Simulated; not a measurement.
# The cost of calculations on Si2H3

Si2H3 has 5 atoms, and is taken here with a charge of −1 and with spin multiplicity 1. A run at the CCSD(T)/def2-TZVPPD level (147 basis functions) needed 3.0 s, on 4 threads of an AMD EPYC 7B13 (Zen 3), building on an earlier run.

Neighbour distances: Si–Si 2.19 Å, Si–H 1.51 to 1.54 Å. Single points, run with an electronic-structure code. Settings: no search from other starts. Each one ran with 4 threads of an AMD EPYC 7B13 (Zen 3).

| Method | Basis | Energy (hartree) | Correlation energy (hartree) | HOMO–LUMO gap (eV) | Wall time | Notes |
| --- | --- | --- | --- | --- | --- | --- |
| BLYP-D4 | def2-TZVPD (113 functions) | −580.78204 | – | 2.37 | 0.55 s | started from an earlier run |
| PBE-D4 | def2-TZVPD (113 functions) | −580.48387 | – | 2.41 | 0.55 s | started from an earlier run; also forces |
| r²SCAN-D4 | def2-TZVPD (113 functions) | −580.72248 | – | 2.70 | 0.85 s | started from an earlier run |
| HF | STO-3G (21 functions) | −572.63062 | – | 10.05 | 0.10 s |  |
| B3LYP-D4 | def2-TZVPD (113 functions) | −580.83145 | – | 3.48 | 0.60 s | started from an earlier run |
| r²SCANh-D4 | def2-TZVPD (113 functions) | −580.71803 | – | 3.22 | 0.95 s | started from an earlier run |
| ωB97M-V | def2-TZVPD (113 functions) | −580.72169 | – | 6.81 | 1.8 s | started from an earlier run |
| MP2 | def2-TZVPD (113 functions) | −579.81531 | −0.24824 | – | 0.45 s | 10 frozen orbitals; started from an earlier run |
| RPA@PBE | def2-TZVPD (113 functions) | −580.01908 | −0.48225 | – | 0.75 s | 10 frozen orbitals; started from an earlier run |
| CCSD(T) | def2-TZVPPD (147 functions) | −579.88003 | −0.31251 | – | 3.0 s | 10 frozen orbitals; started from an earlier run |

No ratio to PBE-D4/def2-TZVPD is drawn for the higher levels, since the runs differ in settings. The highest filled level lies above zero in at least one run, where the extra charge is then held only by the finite basis.

The CCSD(T)/def2-TZVPPD run was launched with `dft run in.yaml --threads 4 --pin off --events-out ev --progress --plain --max-ram 3916MiB`.

Each time is the wall time of a single run on a host shared with other jobs, which makes it rough. The times of the program are those of a development build of December 2026. Results belong to these settings; their convergence is not shown here.
